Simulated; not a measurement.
C2F2Si: results and run times by method

C2F2Si has 5 atoms, and is taken here as neutral and with spin multiplicity 1. A run at the CCSD(T)/def2-SVP level (74 basis functions) took 3.6 s, on 1 thread of an Arm Neoverse V1. Every run below took under ten seconds.

Neighbour distances: Si–F 1.59 Å, Si–C 1.67 Å, C–C 1.27 Å. Single points, run with an electronic-structure code. Settings: def2-SVP (74 functions). Each one ran with 1 thread of an Arm Neoverse V1.

Method   Energy (hartree)  Correlation energy (hartree)  Wall time  Notes
PBE      −564.58974        –                             1.1 s
SVWN5    −561.90922        –                             0.68 s
r²SCAN   −564.86470        –                             2.6 s
HF       −563.17972        –                             0.46 s
B3LYP    −565.03704        –                             1.7 s
PBE0-D4  −564.61420        –                             1.7 s
ωB97M-V  −564.93657        –                             7.8 s
B2PLYP   −564.67586        –                             2.6 s      9 frozen orbitals
MP2      −563.85982        −0.68010                      0.66 s     9 frozen orbitals
RPA@PBE  −564.16003        −1.03485                      2.9 s      9 frozen orbitals
CCSD(T)  −563.89908        −0.71936                      3.6 s      9 frozen orbitals

On like hardware and at like settings, ωB97M-V took about 6.8 times as long as PBE, B2PLYP about 2.3 times and RPA@PBE about 2.5 times. No ratio to PBE is drawn for MP2 or CCSD(T), because of different settings or a very short run. MP2 gives 95 % of the correlation energy of CCSD(T).

The CCSD(T) run was launched with:
    dft run input.yaml --threads 1 --pin off --max-ram 3480MiB --events-out events.jsonl --progress --plain --runs-dir runs

Times are wall-clock times, each measured once on a host shared with other jobs, which makes it rough. The program was a development build of December 2026, and later builds may differ in speed. Unless noted, its times include a search for a lower state from other starts. The results hold for the settings shown, and need not be converged.
